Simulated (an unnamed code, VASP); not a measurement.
# BeGe2O3: PBEsol and r²SCAN

The system is a crystal of composition BeGe2O3. A relaxation of cell and atoms at the r²SCAN+rVV10 level (6 atoms, 12×12×2 k mesh) took 2.5 h in VASP, with 1 MPI rank on an AMD EPYC (Zen 5).

Starting cell: 6 atoms, space group P3m1, edges of 2.826, 2.826 and 11.916 Å, angles of 90°, 90° and 120°, 13.74 Å³ per atom. Relaxation of cell and atoms, run with VASP 6.6.1. Settings: plane waves to 660 eV with PAW (Be, Ge_d, O); a 12×12×2 k mesh; no spin polarisation. r²SCAN+rVV10 took 2.5 h with 1 MPI rank on an AMD EPYC (Zen 5). Result: relaxed volume 13.21 Å³/atom, gap 1.44 eV.

The time of r²SCAN+rVV10 includes a first relaxation with PBE, which took 47 min.

Starting cell: 6 atoms, space group P3m1, edges of 3.092, 3.092 and 7.513 Å, angles of 90°, 90° and 120°, 10.36 Å³ per atom. Relaxation of cell and atoms, run with the unnamed code. Settings: plane waves to 420 eV with PAW; a 9×9×4 k mesh; no spin polarisation. Result: relaxed volume 13.74 Å³/atom, gap 1.59 eV.

Each step of the r²SCAN+rVV10 run was launched with `mpirun -np 1 vasp_std > vasp.out`.

Each time is the wall time of a single run on a shared host, where other jobs can slow it. Gaps are read on the k mesh, which can miss the band edges. The results hold for the settings shown, and need not be converged.
